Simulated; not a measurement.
# The cost of calculations on GeSi2H5

GeSi2H5 has 8 atoms, and is taken here with a charge of −1 and with spin multiplicity 1. A run at the r²SCAN-D4/def2-SVPD level (126 basis functions) finished in 1.6 s, on 2 threads of an Intel Xeon 6975P-C (Granite Rapids). Every run below took under ten seconds.

Neighbour distances: Ge–Si 2.45 Å, Si–Si 2.29 Å, Si–H 1.47 to 1.48 Å. No bond of normal length joins GeSi2H2, H, H and H, which come within 2.14 Å. Single points, computed with an electronic-structure code. Each run used 2 threads of an Intel Xeon 6975P-C (Granite Rapids).
- r²SCAN-D4 (def2-SVPD, 126 functions; no search from other starts): 1.6 s; energy −2658.33736 hartree, HOMO–LUMO gap 1.10 eV
- HF (STO-3G, 41 functions): 0.16 s; energy −2625.27955 hartree

No cost ratio is given, since the runs differ in settings.

The r²SCAN-D4/def2-SVPD run was launched with `dft run input.yaml --threads 2 --pin off --max-ram 4350MiB --events-out events.jsonl --progress --plain --runs-dir runs`.

Times are wall-clock times, each measured once on a shared host, where other jobs can slow it. The times of the program are those of a development build of December 2026. Unless noted, its times include a search for a lower state from other starts. The results hold for the settings shown, and need not be converged.
